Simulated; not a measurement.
# The cost of calculations on C4H12OZn

C4H12OZn has 18 atoms, and is taken here as neutral and with spin multiplicity 1. A run at the CCSD(T)/def2-TZVPP level needed 33 s, on one NVIDIA H100 GPU and 2 threads of an AMD EPYC 7R13 (Zen 3). Every run below took under a minute.

Neighbour distances include: Zn–O 2.26 Å, Zn–C 1.98 Å, C–C 1.53 Å, O–H 0.96 Å. Single points, run with an electronic-structure code. Settings: def2-TZVPP.

| Method | Energy (hartree) | Dipole (D) | Wall time | Hardware | Notes |
| --- | --- | --- | --- | --- | --- |
| PBE-D4 | −2013.78410 | 2.76 | 2.2 s | 8 threads, Intel Xeon 6975P-C (Granite Rapids) | also forces |
| r²SCAN-D4 | −2014.20340 | 2.83 | 3.2 s | 8 threads, Intel Xeon 6975P-C (Granite Rapids) | also forces |
| B3LYP-D4 | −2014.43792 | 2.80 | 4.2 s | 8 threads, Intel Xeon 6975P-C (Granite Rapids) | also forces |
| PBE0-D4 | −2013.83206 | 2.80 | 4.2 s | 8 threads, Intel Xeon 6975P-C (Granite Rapids) | also forces |
| ωB97M-V | −2014.12678 | 2.83 | 7.8 s | 8 threads, Intel Xeon 6975P-C (Granite Rapids) | also forces |
| B2PLYP | −2013.96399 | – | 2.8 s | 1 × NVIDIA H100 + 2 threads, AMD EPYC 7R13 (Zen 3) |  |
| MP2 | −2013.02162 | – | 1.8 s | 1 × NVIDIA H100 + 2 threads, AMD EPYC 7R13 (Zen 3) |  |
| CCSD(T) | −2013.04881 | – | 33 s | 1 × NVIDIA H100 + 2 threads, AMD EPYC 7R13 (Zen 3) |  |

With matching settings and hardware, r²SCAN-D4 took about 1.5 times as long as PBE-D4, and ωB97M-V about 3.6 times. No ratio to PBE-D4 is drawn for B2PLYP, MP2 or CCSD(T), since the runs differ in hardware and settings.

The ωB97M-V run was launched with `dft run input.yaml --threads 8 --pin off --max-ram 18432MiB --backend cpu --events-out ev --progress --plain --runs-dir out`.

Each time is the wall time of a single run on a shared host, where other jobs can slow it. Other jobs may have used the GPU too. The program was a development build of December 2026, and later builds may differ in speed. Unless noted, its times include a search for a lower state from other starts. The results hold for the settings shown, and need not be converged.
